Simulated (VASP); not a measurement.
# How long does r²SCAN take for NpSeO?

The system is a crystal of composition NpSeO. A run at the r²SCAN level (6 atoms, 8×8×4 k mesh) took 11 min in VASP, with 4 MPI ranks on an AMD EPYC 9R14 (Zen 4).

Cell: 6 atoms, space group P4/nmm, edges of 3.887, 3.887 and 6.996 Å, angles of 90°, 17.61 Å³ per atom. Single point with forces, stress and populations, computed with VASP 6.6.1. Settings: plane waves to 600 eV with PAW (Np, O, Se); a 6×6×4 k mesh; spin-polarised. PBE took 4.9 min with 1 MPI rank on an AMD EPYC 7R43 (Zen 3). Result: no gap, pressure −0.5 GPa, largest force 0.007 eV/Å, net moment 6.00 μB.

Another cell: 6 atoms, space group P4/nmm, edges of 3.936, 3.936 and 6.995 Å, angles of 90°, 18.06 Å³ per atom. Single point with forces, stress and populations, computed with VASP 6.6.1. Settings: plane waves to 800 eV with PAW (Np, O, Se); an 8×8×4 k mesh; spin-polarised. r²SCAN took 11 min with 4 MPI ranks on an AMD EPYC 9R14 (Zen 4). Result: no gap, pressure −3.9 GPa, largest force 0.754 eV/Å, net moment 6.00 μB.

The forces show that the atoms are well away from equilibrium. The time of r²SCAN includes a first step with PBE, which took 2.9 min.

Each step of the r²SCAN run was launched with `mpirun -np 4 vasp_std > vasp.out`.

Times are wall-clock times, each measured once on a host shared with other jobs, which makes it rough. Some runs may not have reached the lowest state. Results belong to these settings; their convergence is not shown here.
